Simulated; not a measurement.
# How long does PBE0 take for C4H6GeO4?

C4H6GeO4 has 15 atoms, and is taken here with a charge of −1 and with spin multiplicity 2. A run at the PBE0-D4/def2-SVP level (174 basis functions) needed 13 s, on 4 threads of an Arm Neoverse V1.

Neighbour distances: Ge–O 2.02 to 2.25 Å, C–O 1.26 to 1.30 Å, C–C 1.50 Å, C–H 1.10 to 1.11 Å. Single points, computed with an electronic-structure code. Settings: def2-SVP (174 functions); unrestricted; no search from other starts. Each run used 4 threads of an Arm Neoverse V1.
- PBE-D4 (started from an earlier run): 5.5 s; energy −2532.61246 hartree
- BHLYP-D4 (started from an earlier run): 14 s; energy −2533.12603 hartree
- PBE0-D4: 13 s; energy −2532.65260 hartree

No ratio to PBE-D4 is drawn for BHLYP-D4 or PBE0-D4, because of different settings or a start from an earlier run. The highest filled level lies above zero in at least one run, where the extra charge is then held only by the finite basis.

The PBE0-D4 run was launched with `dft run in.yaml --threads 4 --pin off --events-out ev --progress --plain --max-ram 4787MiB`.

Times are wall-clock times, each measured once on a host shared with other jobs, which makes it rough. The program was a development build of December 2026, and later builds may differ in speed. Results belong to these settings; their convergence is not shown here.
